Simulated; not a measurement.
How long does HSE06 take for Sn25O47?

The system is a supercell of composition Sn25O47. A run at the HSE06 level (72 atoms, 1×1×1 shifted k mesh) finished in 31 s, on one NVIDIA GB300 GPU and 8 threads of an Arm Neoverse V2.

Cell: 72 atoms, edges of 9.538, 9.538 and 9.636 Å, angles of 90°, 12.18 Å³ per atom. Single point with forces, populations and analysis of states, run with an electronic-structure code. Settings: plane waves to 420 eV with PAW; a 1×1×1 shifted k mesh; no spin polarisation; symmetry off. HSE06 took 31 s on one NVIDIA GB300 GPU and 8 threads of an Arm Neoverse V2. Result: gap 0.82 eV, largest force 0.295 eV/Å.

At one k point in this cell, the results of HSE06 may be off.

Starting cell: 72 atoms, edges of 9.538, 9.538 and 9.636 Å, angles of 90°, 12.18 Å³ per atom. Its atoms' positions may differ from those above. Relaxation of the atoms, computed with an electronic-structure code. Further output: populations. Settings: plane waves to 420 eV with PAW; a 1×1×1 shifted k mesh; no spin polarisation; symmetry off. PBEsol took 20 s on one NVIDIA GB300 GPU and 8 threads of an Arm Neoverse V2. Result: gap 0.64 eV.

The HSE06 run was launched with:
    dft run in.yaml --threads 8 --pin off --max-ram 118750MiB --runs-dir r --events-out ev --progress --plain --backend cuda --devices 0,

Each time is the wall time of a single run on a shared host, where other jobs can slow it. Other jobs may have used the GPU too. The times of the program are those of a development build of December 2026. Gaps lie between the cell's highest filled and lowest empty level on the k mesh. Results belong to these settings; their convergence is not shown here.
